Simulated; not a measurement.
What PBE and B3LYP cost for C16H30CoN2O4

C16H30CoN2O4 has 53 atoms, and is taken here with a charge of −1 and with spin multiplicity 3, which need not be its ground state. A run at the B3LYP-D4/def2-TZVP level (907 basis functions) finished in 26 s, on one NVIDIA H100 GPU and 2 threads of an AMD EPYC 7R13 (Zen 3), building on an earlier run. Every run below took under a minute.

Neighbour distances include: Co–O 2.03 to 2.04 Å, Co–N 2.24 Å, C–O 1.28 Å, C–N 1.47 Å. Single points, run with an electronic-structure code. Settings: def2-TZVP (907 functions); unrestricted; no search from other starts; density fitting. Each one ran with one NVIDIA H100 GPU and 2 threads of an AMD EPYC 7R13 (Zen 3).

Method      Energy (hartree)  Wall time  Notes
PBE-D4      −2420.01102       20 s       started from an earlier run
r²SCAN-D4   −2420.90943       31 s       started from an earlier run
HF          −2413.55267       26 s       started from an earlier run
B3LYP-D4    −2421.61731       26 s       started from an earlier run
PBE0-D4     −2420.06383       22 s
r²SCANh-D4  −2420.82803       37 s       started from an earlier run

No ratio to PBE-D4 is drawn for the higher levels, because of different settings or a start from an earlier run. The highest filled level lies above zero in at least one run, where the extra charge is then held only by the finite basis. ⟨S²⟩ of the unrestricted determinant reaches 3.17, against 2.00 for a pure spin state.

The B3LYP-D4 run was launched with:
    dft run in.yaml --threads 2 --pin off --events-out ev --progress --plain --max-ram 32768MiB --backend cuda --devices 0, --max-vram 18GiB

Times are wall-clock times, each measured once on a host shared with other jobs, which makes it rough. Other jobs may have used the GPU too. The program was a development build of December 2026, and later builds may differ in speed. Results belong to these settings; their convergence is not shown here.
